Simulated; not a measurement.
# The cost of calculations on CH4Si3

CH4Si3 has 8 atoms, and is taken here as neutral and with spin multiplicity 1. A run at the CCSD(T)/def2-TZVPP level (213 basis functions) finished in 82 s, on 2 threads of an Intel Xeon Platinum 8259CL (Cascade Lake). Every run below took under five minutes.

Neighbour distances: Si–Si 2.11 to 2.30 Å, Si–C 1.71 Å, Si–H 1.48 to 1.73 Å, C–H 1.08 Å. Single points, run with an electronic-structure code. Settings: def2-TZVPP (213 functions). Hardware for each run: 2 threads of an Intel Xeon Platinum 8259CL (Cascade Lake).

| Method | Energy (hartree) | Correlation energy (hartree) | HOMO–LUMO gap (eV) | Wall time | Notes |
| --- | --- | --- | --- | --- | --- |
| PBE-D4 | −908.41207 | – | – | 4.4 s |  |
| r²SCAN-D4 | −908.79167 | – | – | 7.5 s |  |
| B3LYP-D4 | −908.96872 | – | – | 6.5 s |  |
| PBE0-D4 | −908.48472 | – | 3.45 | 5.5 s |  |
| ωB97M-V | −908.80284 | – | – | 15 s |  |
| CCSD(T) | −907.46073 | −0.59136 | – | 82 s | 16 frozen orbitals |

On like hardware and at like settings, r²SCAN-D4 took about 1.7 times as long as PBE-D4, ωB97M-V about 3.3 times and CCSD(T) about 19 times.

The CCSD(T) run was launched with `dft run in.yaml --threads 2 --pin off --events-out ev --progress --plain --max-ram 4352MiB`.

Times are wall-clock times, each measured once on a shared host, where other jobs can slow it. The times of the program are those of a development build of December 2026. Unless noted, its times include a search for a lower state from other starts. The results hold for the settings shown, and need not be converged.
